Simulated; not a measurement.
# What r²SCAN and CCSD(T) cost for CH5B3N4S

CH5B3N4S (SMILES N#CB1NBNB(S)N1) has 14 atoms, and is taken here as neutral and with spin multiplicity 1. A run at the CCSD(T)/def2-SVP level (155 basis functions) needed 82 s, on 2 threads of an Arm Neoverse V1. Every run below took under five minutes.

Neighbour distances include: B–S 1.83 Å, C–N 1.17 Å, B–N 1.43 to 1.44 Å, B–C 1.56 Å. Single points, computed with an electronic-structure code. Hardware for each run: 2 threads of an Arm Neoverse V1.
- MP2 (def2-TZVPP, 360 functions; 13 frozen orbitals): 21 s; energy −732.01100 hartree, correlation energy −1.40030 hartree
- CCSD(T) (def2-SVP, 155 functions; 13 frozen orbitals): 82 s; energy −731.33138 hartree, correlation energy −1.23099 hartree

No cost ratio is given, since the runs differ in settings.

Another geometry was used too. Neighbour distances include: B–S 1.82 Å, C–N 1.15 Å, B–N 1.41 to 1.42 Å, B–C 1.53 Å. Single point, run with an electronic-structure code. Settings: def2-SVP (155 functions); no search from other starts. r²SCAN-D4 took 4.2 s on 2 threads of an Arm Neoverse V1. Result: energy −732.57079 hartree, HOMO–LUMO gap 4.70 eV.

The CCSD(T)/def2-SVP run was launched with `dft run input.yaml --threads 2 --pin off --max-ram 5220MiB --events-out events.jsonl --progress --plain --runs-dir runs`.

Each time is the wall time of a single run on a shared host, where other jobs can slow it. The times of the program are those of a development build of December 2026. Unless noted, its times include a search for a lower state from other starts. Results belong to these settings; their convergence is not shown here.
